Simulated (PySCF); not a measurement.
# Timings for GeCl4F: ωB97X and PBE0

GeCl4F (SMILES [F][Ge-]([Cl])([Cl])([Cl])[Cl]) has 6 atoms, and is taken here with a charge of −1 and with spin multiplicity 1. An NMR calculation at the PBE0/pcSseg-1 level (154 basis functions) needed 16 s in PySCF, on 1 thread of an Arm Neoverse V1. Every run below took under a minute.

Neighbour distances: Ge–Cl 2.21 to 2.29 Å, Ge–F 1.80 Å. NMR calculation, run with PySCF 2.14.0 (with in-house routines). Settings: pcSseg-1 (154 functions); density fitting. PBE0 took 16 s on 1 thread of an Arm Neoverse V1. Result: HOMO–LUMO gap 6.18 eV.

The geometry is the same as above. Single point, computed with PySCF 2.14.0 (with in-house routines). Settings: ma-def2-SVP (142 functions); density fitting. ωB97X-D3(BJ) took 7.8 s on 1 thread of an Arm Neoverse V1. Result: energy −4017.04120 hartree, HOMO–LUMO gap 10.40 eV.

Each time is the wall time of a single run on a shared host, where other jobs can slow it. Results belong to these settings; their convergence is not shown here.
